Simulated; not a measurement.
# C2H4InN at 10 levels of theory: results, times and hardware

C2H4InN (SMILES [CH3][InH][C]#N) has 8 atoms, and is taken here as neutral and with spin multiplicity 1. A run at the CCSD(T)/def2-QZVPP level (373 basis functions) finished in 19 s, on one NVIDIA H100 GPU and 2 threads of an AMD EPYC 7R13 (Zen 3). Every run below took under a minute.

Neighbour distances: In–C 2.13 to 2.15 Å, C–N 1.15 Å, In–H 1.71 Å, C–H 1.09 Å. Single points, run with an electronic-structure code. Settings: core potential.

| Method | Basis | Energy (hartree) | Correlation energy (hartree) | HOMO–LUMO gap (eV) | Dipole (D) | Wall time | Hardware | Notes |
| --- | --- | --- | --- | --- | --- | --- | --- | --- |
| LDA | def2-TZVPP (199 functions) | −322.01581 | – | 4.19 | – | 1.5 s | 2 threads, AMD EPYC 7R13 (Zen 3) |  |
| revPBE-D4 | def2-TZVPP (199 functions) | −323.55568 | – | 4.36 | – | 2.2 s | 2 threads, AMD EPYC 7R13 (Zen 3) |  |
| B97M-V | def2-TZVPP (199 functions) | −323.52319 | – | 4.60 | – | 7.0 s | 2 threads, AMD EPYC 7R13 (Zen 3) |  |
| r²SCAN-D4 | def2-TZVPP (199 functions) | −323.51879 | – | 4.80 | 4.92 | 4.8 s | 2 threads, AMD EPYC 7R13 (Zen 3) | also forces |
| BHLYP-D4 | def2-TZVPP (199 functions) | −323.37359 | – | 7.96 | – | 3.0 s | 2 threads, AMD EPYC 7R13 (Zen 3) |  |
| HSE06-D4 | def2-TZVPP (199 functions) | −323.35772 | – | 5.48 | – | 3.2 s | 2 threads, AMD EPYC 7R13 (Zen 3) |  |
| PBE0-D4 | def2-TZVPP (199 functions) | −323.36687 | – | 6.24 | – | 2.8 s | 2 threads, AMD EPYC 7R13 (Zen 3) |  |
| PBE-QIDH | def2-TZVPP (199 functions) | −323.14004 | – | – | – | 6.5 s | 2 threads, AMD EPYC 7R13 (Zen 3) | 7 frozen orbitals |
| RPA@PBE | def2-TZVPP (199 functions) | −322.94620 | −1.23562 | – | – | 7.5 s | 2 threads, AMD EPYC 7R13 (Zen 3) | 7 frozen orbitals |
| CCSD(T) | def2-TZVPP (199 functions) | −322.60961 | −0.85015 | – | – | 5.5 s | 1 × NVIDIA H100 + 2 threads, AMD EPYC 7R13 (Zen 3) | 7 frozen orbitals |
| CCSD(T) | def2-QZVPP (373 functions) | −322.81303 | −1.04666 | – | – | 19 s | 1 × NVIDIA H100 + 2 threads, AMD EPYC 7R13 (Zen 3) | 7 frozen orbitals |

At the same numerical settings on the same kind of machine, PBE0-D4/def2-TZVPP took about 1.9 times as long as LDA/def2-TZVPP, PBE-QIDH/def2-TZVPP about 4.5 times and RPA@PBE/def2-TZVPP about 5.2 times. No ratio to LDA/def2-TZVPP is drawn for r²SCAN-D4/def2-TZVPP, CCSD(T)/def2-TZVPP or CCSD(T)/def2-QZVPP, since the runs differ in hardware or settings.

The CCSD(T)/def2-QZVPP run was launched with `dft run in.yaml --threads 2 --pin off --events-out ev --progress --plain --max-ram 32768MiB --backend cuda --devices 0, --max-vram 18GiB`.

Times are wall-clock times, each measured once on a host shared with other jobs, which makes it rough. Other jobs may have used the GPU too. The program was a development build of December 2026, and later builds may differ in speed. Unless noted, its times include a search for a lower state from other starts. Results belong to these settings; their convergence is not shown here.
